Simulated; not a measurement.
# CH6BFSSi: results and run times by method

CH6BFSSi (SMILES C[SiH](F)BS) has 11 atoms, and is taken here as neutral and with spin multiplicity 1. A run at the CCSD(T)/def2-TZVPP level (261 basis functions) took 40 s, on 4 threads of an Intel Xeon 6975P-C (Granite Rapids).

Neighbour distances include: Si–F 1.61 Å, B–S 1.76 Å, Si–C 1.86 Å, B–Si 2.01 Å. Single points, run with an electronic-structure code. Each one ran with 4 threads of an Intel Xeon 6975P-C (Granite Rapids).

| Method | Basis | Energy (hartree) | Correlation energy (hartree) | HOMO–LUMO gap (eV) | Dipole (D) | Wall time | Notes |
| --- | --- | --- | --- | --- | --- | --- | --- |
| PBE-D4 | def2-TZVPP (261 functions) | −853.76050 | – | 3.91 | 2.23 | 1.6 s | also forces |
| r²SCAN-D4 | def2-TZVPP (261 functions) | −854.13975 | – | 4.41 | 2.20 | 2.6 s | also forces |
| B3LYP-D4 | def2-TZVPP (261 functions) | −854.33829 | – | 5.73 | 2.18 | 3.0 s | also forces |
| PBE0-D4 | def2-TZVPP (261 functions) | −853.83766 | – | 6.07 | – | 2.0 s |  |
| ωB97X-V | def2-TZVPP (261 functions) | −854.11894 | – | 10.58 | – | 4.3 s |  |
| B2PLYP | def2-TZVPP (261 functions) | −853.90807 | – | – | – | 3.3 s | 13 frozen orbitals |
| MP2 | def2-QZVPP (491 functions) | −853.05427 | −0.89146 | – | – | 14 s | 13 frozen orbitals |
| CCSD(T) | def2-TZVPP (261 functions) | −853.04772 | −0.91299 | – | – | 40 s | 13 frozen orbitals |

At the same numerical settings on the same kind of machine, r²SCAN-D4/def2-TZVPP took about 1.7 times as long as PBE-D4/def2-TZVPP, and B3LYP-D4/def2-TZVPP about 1.9 times. No ratio to PBE-D4/def2-TZVPP is drawn for the other higher levels, since the runs differ in settings.

The CCSD(T)/def2-TZVPP run was launched with `dft run in.yaml --threads 4 --pin off --events-out ev --progress --plain --max-ram 10444MiB`.

Times are wall-clock times, each measured once on a host shared with other jobs, which makes it rough. The program was a development build of December 2026, and later builds may differ in speed. Unless noted, its times include a search for a lower state from other starts. Results belong to these settings; their convergence is not shown here.
